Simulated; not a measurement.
# The cost of calculations on C2H8OSi

C2H8OSi has 12 atoms, and is taken here as neutral and with spin multiplicity 1. A run at the CCSD(T)/def2-TZVPP level (247 basis functions) finished in 2.0 min, on 4 threads of an Arm Neoverse V1. Every run below took under five minutes.

Neighbour distances include: Si–O 2.16 Å, Si–C 1.85 to 2.28 Å, C–O 1.27 Å, Si–H 1.48 to 1.60 Å. The geometry comes from a search for a transition state. Single points, computed with an electronic-structure code. Hardware for each run: 4 threads of an Arm Neoverse V1.

| Method | Basis | Energy (hartree) | Correlation energy (hartree) | HOMO–LUMO gap (eV) | Wall time | Notes |
| --- | --- | --- | --- | --- | --- | --- |
| LDA | def2-TZVPP (247 functions) | −443.25351 | – | – | 1.3 s |  |
| PBE-D4 | def2-TZVPP (247 functions) | −445.39501 | – | – | 2.0 s |  |
| B97M-V | def2-TZVPP (247 functions) | −445.63821 | – | – | 9.0 s |  |
| r²SCAN-D4 | def2-TZVPP (247 functions) | −445.62086 | – | – | 4.3 s |  |
| HF | STO-3G (32 functions) | −438.71366 | – | – | 0.10 s |  |
| B3LYP-D4 | def2-TZVPP (247 functions) | −445.77474 | – | – | 2.5 s |  |
| PBE0-D4 | def2-TZVPP (247 functions) | −445.43345 | – | 6.15 | 3.3 s |  |
| ωB97M-V | def2-TZVPP (247 functions) | −445.62842 | – | – | 8.5 s |  |
| PBE-QIDH | def2-TZVPP (247 functions) | −445.31836 | – | – | 6.0 s | 8 frozen orbitals |
| MP2 | def2-QZVPP (481 functions) | −444.96822 | −0.78668 | – | 28 s | 8 frozen orbitals |
| RPA@PBE | def2-TZVPP (247 functions) | −445.35965 | −1.25350 | – | 6.5 s | 8 frozen orbitals |
| CCSD(T) | def2-TZVPP (247 functions) | −444.97472 | −0.81020 | – | 2.0 min | 8 frozen orbitals |

With matching settings and hardware, PBE-QIDH/def2-TZVPP took about 3.0 times as long as PBE-D4/def2-TZVPP, RPA@PBE/def2-TZVPP about 3.2 times and CCSD(T)/def2-TZVPP about 60 times. No ratio to PBE-D4/def2-TZVPP is drawn for MP2/def2-QZVPP, since the runs differ in settings.

The CCSD(T)/def2-TZVPP run was launched with `dft run in.yaml --threads 4 --pin off --events-out ev --progress --plain --max-ram 9574MiB`.

Times are wall-clock times, each measured once on a host shared with other jobs, which makes it rough. The times of the program are those of a development build of December 2026. Unless noted, its times include a search for a lower state from other starts. Results belong to these settings; their convergence is not shown here.
